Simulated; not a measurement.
The cost of calculations on GaGeSiHO

GaGeSiHO (SMILES [O]1[Si]2=[GeH][Ga]12) has 5 atoms, and is taken here as neutral and with spin multiplicity 1. A run at the CCSD(T)/def2-SVP level (101 basis functions) took 18 s, on 1 thread of an Intel Xeon 6975P-C (Granite Rapids).

Neighbour distances include: Ga–Ge 2.78 Å, Ge–Si 2.37 Å, Ga–Si 2.64 Å, Ga–O 1.97 Å. Single points, run with an electronic-structure code. Each run used 1 thread of an Intel Xeon 6975P-C (Granite Rapids).

Method   Basis                       Energy (hartree)  Correlation energy (hartree)  HOMO–LUMO gap (eV)  Dipole (D)  Wall time  Notes
PBE0     def2-TZVPD (200 functions)  −4366.52526       –                             2.51                1.39        11 s       also forces
MP2      def2-TZVPP (183 functions)  −4363.82918       −0.80166                      –                   –           12 s       24 frozen orbitals
CCSD(T)  def2-SVP (101 functions)    −4363.04146       −0.73268                      –                   –           18 s       24 frozen orbitals

No ratio to PBE0/def2-TZVPD is drawn for MP2/def2-TZVPP or CCSD(T)/def2-SVP, since the runs differ in settings.

The CCSD(T)/def2-SVP run was launched with:
    dft run input.yaml --threads 1 --pin off --max-ram 2610MiB --events-out events.jsonl --progress --plain --runs-dir runs

Times are wall-clock times, each measured once on a host shared with other jobs, which makes it rough. The times of the program are those of a development build of December 2026. Unless noted, its times include a search for a lower state from other starts. Results belong to these settings; their convergence is not shown here.
